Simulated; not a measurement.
# What BLYP and B3LYP cost for CH6BFO2

CH6BFO2 has 11 atoms, and is taken here as neutral and with spin multiplicity 1. A geometry optimisation at the B3LYP/def2-SVP level (100 basis functions) finished in 90 s, on 2 threads of an AMD EPYC 7R32 (Zen 2).

Neighbour distances at the start include: B–F 1.34 Å, B–O 1.35 Å, B–C 1.58 Å, O–H 0.96 to 0.99 Å. No bond of normal length joins CH4BFO and H2O, which come within 2.12 Å. Geometry optimisation, computed with an electronic-structure code. Settings: def2-SVP (100 functions). B3LYP took 90 s on 2 threads of an AMD EPYC 7R32 (Zen 2). Result: energy −316.75334 hartree, dipole 1.92 D.

Neighbour distances at the start include: B–F 1.36 Å, B–O 1.36 Å, B–C 1.59 Å, O–H 0.98 to 0.99 Å. No bond of normal length joins CH4BFO and H2O, which come within 2.15 Å. Geometry optimisation, computed with an electronic-structure code. Settings: def2-SVP (100 functions). BLYP-D4 took 15 s on 2 threads of an Arm Neoverse V2. Result: energy −316.67462 hartree, dipole 1.19 D.

The B3LYP run was launched with `dft run input.yaml --threads 2 --pin off --max-ram 3072MiB --backend cpu --events-out ev --progress --plain --runs-dir out`.

Each time is the wall time of a single run on a shared host, where other jobs can slow it. The times of the program are those of a development build of December 2026. Unless noted, its times include a search for a lower state from other starts. The results hold for the settings shown, and need not be converged.
